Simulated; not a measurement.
# Timings for BSiH3SF2: r²SCAN, MP2 and more

BSiH3SF2 (SMILES FB(F)S[SiH3]) has 8 atoms, and is taken here as neutral and with spin multiplicity 1. A run at the MP2/def2-TZVPP level (219 basis functions) took 1.6 s, on 2 threads of an AMD EPYC 9R45 (Zen 5). Every run below took under ten seconds.

Neighbour distances: Si–S 2.18 Å, B–S 1.81 Å, B–F 1.32 to 1.33 Å, Si–H 1.49 Å. Single points, computed with an electronic-structure code. Each run used 2 threads of an AMD EPYC 9R45 (Zen 5).
- PBE0 (def2-TZVPD, 233 functions; also forces): 2.9 s; energy −913.82899 hartree, HOMO–LUMO gap 7.76 eV, dipole 1.59 D
- MP2 (def2-TZVPP, 219 functions; 13 frozen orbitals): 1.6 s; energy −912.96286 hartree, correlation energy −0.88717 hartree
- CCSD(T) (def2-SVP, 93 functions; 13 frozen orbitals): 2.0 s; energy −912.28544 hartree, correlation energy −0.73135 hartree

No ratio to PBE0/def2-TZVPD is drawn for MP2/def2-TZVPP or CCSD(T)/def2-SVP, since the runs differ in settings.

Another geometry was used too. Neighbour distances: Si–S 2.18 Å, B–S 1.76 Å, B–F 1.32 to 1.33 Å, Si–H 1.45 to 1.46 Å. Single point, run with an electronic-structure code. Settings: def2-SVP (93 functions); no search from other starts. r²SCAN-D4 took 0.60 s on 2 threads of an AMD EPYC 9R45 (Zen 5). Result: energy −913.64884 hartree.

The MP2/def2-TZVPP run was launched with `dft run input.yaml --threads 2 --pin off --max-ram 4350MiB --events-out events.jsonl --progress --plain --runs-dir runs`.

Each time is the wall time of a single run on a shared host, where other jobs can slow it. The times of the program are those of a development build of December 2026. Unless noted, its times include a search for a lower state from other starts. Results belong to these settings; their convergence is not shown here.
